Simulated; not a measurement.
C2H8BSb at 8 levels of theory: results, times and hardware

C2H8BSb (SMILES CB[CH2][SbH2]) has 12 atoms, and is taken here as neutral and with spin multiplicity 1. A run at the CCSD(T)/def2-TZVPP level (255 basis functions) finished in 2.0 min, on 4 threads of an Intel Xeon Platinum 8488C (Sapphire Rapids).

Neighbour distances include: C–Sb 2.20 Å, B–C 1.54 to 1.57 Å, Sb–H 1.71 Å, C–H 1.09 to 1.10 Å. Single points, computed with an electronic-structure code. Settings: core potential. Each run used 4 threads of an Intel Xeon Platinum 8488C (Sapphire Rapids).

Method     Basis                       Energy (hartree)  Correlation energy (hartree)  HOMO–LUMO gap (eV)  Dipole (D)  Wall time  Notes
PBE-D4     def2-TZVPP (255 functions)  −345.99300        –                             4.76                1.12        1.9 s      also forces
r²SCAN-D4  def2-TZVPP (255 functions)  −346.18138        –                             5.26                1.02        3.0 s      also forces
PBE0-D4    def2-TZVPP (255 functions)  −346.02953        –                             6.55                –           2.3 s
ωB97M-V    def2-TZVPP (255 functions)  −346.04218        –                             10.26               1.02        7.5 s      also forces
ωB97X-V    def2-TZVPP (255 functions)  −346.10799        –                             10.58               –           6.5 s
B2PLYP     def2-TZVPP (255 functions)  −345.83589        –                             –                   –           5.0 s      7 frozen orbitals
MP2        def2-QZVPP (493 functions)  −345.45662        −1.08863                      –                   –           18 s       7 frozen orbitals
CCSD(T)    def2-TZVPP (255 functions)  −345.24934        −0.88834                      –                   –           2.0 min    7 frozen orbitals

On like hardware and at like settings, r²SCAN-D4/def2-TZVPP took about 1.5 times as long as PBE-D4/def2-TZVPP, and ωB97M-V/def2-TZVPP about 3.9 times. No ratio to PBE-D4/def2-TZVPP is drawn for the other higher levels, since the runs differ in settings.

The CCSD(T)/def2-TZVPP run was launched with:
    dft run in.yaml --threads 4 --pin off --events-out ev --progress --plain --max-ram 10444MiB

Each time is the wall time of a single run on a shared host, where other jobs can slow it. The program was a development build of December 2026, and later builds may differ in speed. Unless noted, its times include a search for a lower state from other starts. The results hold for the settings shown, and need not be converged.
